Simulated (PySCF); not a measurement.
# C7H11EuO2: results and run times by method

C7H11EuO2 has 21 atoms, and is taken here as neutral and with spin multiplicity 1. A run at the r²SCAN level (214 basis functions) took 37 s in PySCF, on 4 threads of an Arm Neoverse V1, building on an earlier run. Every run below took under a minute.

Neighbour distances include: Eu–O 2.08 Å, Eu–C 2.73 to 2.75 Å, C–O 1.38 Å, C–C 1.41 to 1.42 Å. Single points with forces, computed with PySCF 2.14.0. Settings: Eu lcecp-1-SVP with ECP52, C def2-SVP, H def2-SVP, O def2-SVP (214 functions); density fitting; 6 f electrons in the core, outside the multiplicity; started from an earlier run. Each one ran with 4 threads of an Arm Neoverse V1.
- PBE: 23 s; energy −458.43559 hartree, HOMO–LUMO gap 3.30 eV, dipole 0.54 D
- r²SCAN: 37 s; energy −458.71975 hartree, HOMO–LUMO gap 3.87 eV, dipole 0.58 D

No ratio is drawn from the two times, because of a start from an earlier run.

The r²SCAN run was launched with `OMP_NUM_THREADS=4 python run.py`.

Times are wall-clock times, each measured once on a shared host, where other jobs can slow it. The results hold for the settings shown, and need not be converged.
